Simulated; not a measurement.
# CH5GeIO at 2 levels of theory: results, times and hardware

CH5GeIO has 9 atoms, and is taken here with a charge of +1 and with spin multiplicity 2. A run at the LC-ωPBE/def2-mTZVPP level (140 basis functions) finished in 25 s, on 4 threads of an AMD EPYC 7571. Every run below took under five minutes.

Neighbour distances include: Ge–I 2.49 Å, Ge–O 1.77 Å, C–O 1.41 Å, Ge–H 1.54 Å. Single points with forces, run with an electronic-structure code. Settings: def2-mTZVPP (140 functions); core potential. Hardware for each run: 4 threads of an AMD EPYC 7571.
- RPBE-D3(BJ)-ATM (restricted open-shell): 67 s; energy −2490.69859 hartree
- LC-ωPBE (unrestricted): 25 s; energy −2490.36637 hartree

No cost ratio is given, since the runs differ in settings.

The LC-ωPBE run was launched with `dft run in.yaml --threads 4 --pin off --events-out ev --progress --plain --max-ram 10444MiB`.

Each time is the wall time of a single run on a host shared with other jobs, which makes it rough. The program was a development build of December 2026, and later builds may differ in speed. Unless noted, its times include a search for a lower state from other starts. Results belong to these settings; their convergence is not shown here.
